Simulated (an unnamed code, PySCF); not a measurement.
Timings for C2H8OSi3: CCSD(T) and more

C2H8OSi3 (SMILES C#C[SiH2]O[SiH2][SiH3]) has 14 atoms, and is taken here as neutral and with spin multiplicity 1. A run at the CCSD(T)/def2-SVP level (136 basis functions) finished in 14 s in the unnamed code, on 4 threads of an Arm Neoverse V1.

Neighbour distances include: Si–Si 2.36 Å, Si–O 1.65 to 1.67 Å, Si–C 1.84 Å, C–C 1.22 Å. Single points, run with the unnamed code. Each one ran with 4 threads of an Arm Neoverse V1.

Method   Basis                       Energy (hartree)  Correlation energy (hartree)  HOMO–LUMO gap (eV)  Dipole (D)  Wall time  Notes
PBE0     def2-SVPD (199 functions)   −1023.79945       –                             7.06                0.77        5.4 s      also forces
MP2      def2-TZVPP (331 functions)  −1023.09028       −0.90163                      –                   –           7.8 s      18 frozen orbitals
CCSD(T)  def2-SVP (136 functions)    −1022.50661       −0.81903                      –                   –           14 s       18 frozen orbitals

No ratio to PBE0/def2-SVPD is drawn for MP2/def2-TZVPP or CCSD(T)/def2-SVP, since the runs differ in settings.

Another geometry was used too. Neighbour distances include: Si–Si 2.30 Å, Si–O 1.62 to 1.63 Å, Si–C 1.85 Å, C–C 1.20 Å. NMR calculations with field gradients, computed with PySCF 2.14.0 (with in-house routines). Settings: density fitting. Each run used 1 thread of an Arm Neoverse V2.

Method  Basis                      Mean C shielding (ppm)  Mean H shielding (ppm)  HOMO–LUMO gap (eV)
PW91    def2-TZVP (252 functions)  91.9                    27.24                   5.18
PBE0    pcSseg-1 (163 functions)   90.1                    27.42                   7.45

Neighbour distances include: Si–Si 2.30 Å, Si–O 1.62 to 1.63 Å, Si–C 1.85 Å, C–C 1.20 Å. Single point, computed with the unnamed code. Settings: def2-SVP (136 functions); no search from other starts. r²SCAN-D4 took 1.8 s on 4 threads of an Arm Neoverse V1. Result: energy −1024.16143 hartree.

The CCSD(T)/def2-SVP run was launched with:
    dft run input.yaml --threads 4 --pin off --max-ram 7830MiB --events-out events.jsonl --progress --plain --runs-dir runs

Each time is the wall time of a single run on a host shared with other jobs, which makes it rough. The times of the unnamed code are those of a development build of December 2026. Unless noted, its times include a search for a lower state from other starts. The results hold for the settings shown, and need not be converged.
